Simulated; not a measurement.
# The cost of calculations on CBrCl2

CBrCl2 (SMILES Cl[C](Cl)Br) has 4 atoms, and is taken here as neutral and with spin multiplicity 4, which need not be its ground state. A run at the BHLYP-D4/def2-SVP level (82 basis functions) needed 4.5 s, on 4 threads of an Arm Neoverse V1. Every run below took under a minute.

Neighbour distances: C–Br 1.87 Å, C–Cl 1.70 Å. Single points with forces, run with an electronic-structure code. Settings: unrestricted. Each one ran with 4 threads of an Arm Neoverse V1.

| Method | Basis | Energy (hartree) | Dipole (D) | Wall time |
| --- | --- | --- | --- | --- |
| PBEsol-D3(BJ) | x2c-TZVPPall (163 functions) | −3563.37821 | 0.23 | 12 s |
| BHLYP-D4 | def2-SVP (82 functions) | −3531.71811 | 1.47 | 4.5 s |

No ratio is drawn from the two times, since the runs differ in settings.

The BHLYP-D4/def2-SVP run was launched with `dft run in.yaml --threads 4 --pin off --events-out ev --progress --plain --max-ram 10444MiB`.

Times are wall-clock times, each measured once on a shared host, where other jobs can slow it. The program was a development build of December 2026, and later builds may differ in speed. Unless noted, its times include a search for a lower state from other starts. The results hold for the settings shown, and need not be converged.
